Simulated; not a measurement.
# C2H3S: results and run times by method

C2H3S has 6 atoms, and is taken here as neutral and with spin multiplicity 2. A run at the CCSD(T)/def2-TZVPP level (146 basis functions) took 60 s, on 2 threads of an Arm Neoverse V2.

Neighbour distances: C–S 1.65 to 1.68 Å, C–H 1.08 to 1.10 Å. Single points, computed with an electronic-structure code. Settings: def2-TZVPP (146 functions); unrestricted. Hardware for each run: 2 threads of an Arm Neoverse V2.

| Method | Energy (hartree) | Correlation energy (hartree) | Wall time | Notes |
| --- | --- | --- | --- | --- |
| PBE-D4 | −475.82206 | – | 3.6 s |  |
| r²SCAN-D4 | −476.02187 | – | 15 s |  |
| B3LYP-D4 | −476.12041 | – | 4.3 s |  |
| PBE0-D4 | −475.85804 | – | 6.0 s |  |
| ωB97M-V | −476.02910 | – | 12 s |  |
| CCSD(T) | −475.44058 | −0.52726 | 60 s | 7 frozen orbitals |

No ratio to PBE-D4 is drawn for the higher levels, because of different settings or searches for a lower state. ⟨S²⟩ of the unrestricted determinant reaches 0.99, against 0.75 for a pure spin state. The T1 diagnostic reaches 0.054, so coupled cluster is less dependable here than usual.

The CCSD(T) run was launched with `dft run in.yaml --threads 2 --pin off --events-out ev --progress --plain --max-ram 4352MiB`.

Times are wall-clock times, each measured once on a shared host, where other jobs can slow it. The times of the program are those of a development build of December 2026. Unless noted, its times include a search for a lower state from other starts. The results hold for the settings shown, and need not be converged.
